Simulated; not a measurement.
What HF and r²SCAN cost for C7H5ClS

C7H5ClS (SMILES C#CC1C(=S)CC1=CCl) has 14 atoms, and is taken here as neutral and with spin multiplicity 1. A run at the r²SCAN-D4/def2-SVP level (159 basis functions) took 1.1 s, on 4 threads of an Intel Xeon 6975P-C (Granite Rapids). Every run below took under ten seconds.

Neighbour distances: C–Cl 1.72 Å, C–S 1.60 Å, C–C 1.20 to 1.52 Å, C–H 1.05 to 1.09 Å. Single points, computed with an electronic-structure code. Hardware for each run: 4 threads of an Intel Xeon 6975P-C (Granite Rapids).

Method     Basis                     Energy (hartree)  Wall time  Notes
r²SCAN-D4  def2-SVP (159 functions)  −1127.31555       1.1 s      no search from other starts
HF         STO-3G (58 functions)     −1112.31742       0.20 s

No ratio is drawn from the two times, since the runs differ in settings.

The r²SCAN-D4/def2-SVP run was launched with:
    dft run input.yaml --threads 4 --pin off --max-ram 7830MiB --events-out events.jsonl --progress --plain --runs-dir runs

Each time is the wall time of a single run on a host shared with other jobs, which makes it rough. The program was a development build of December 2026, and later builds may differ in speed. Unless noted, its times include a search for a lower state from other starts. The results hold for the settings shown, and need not be converged.
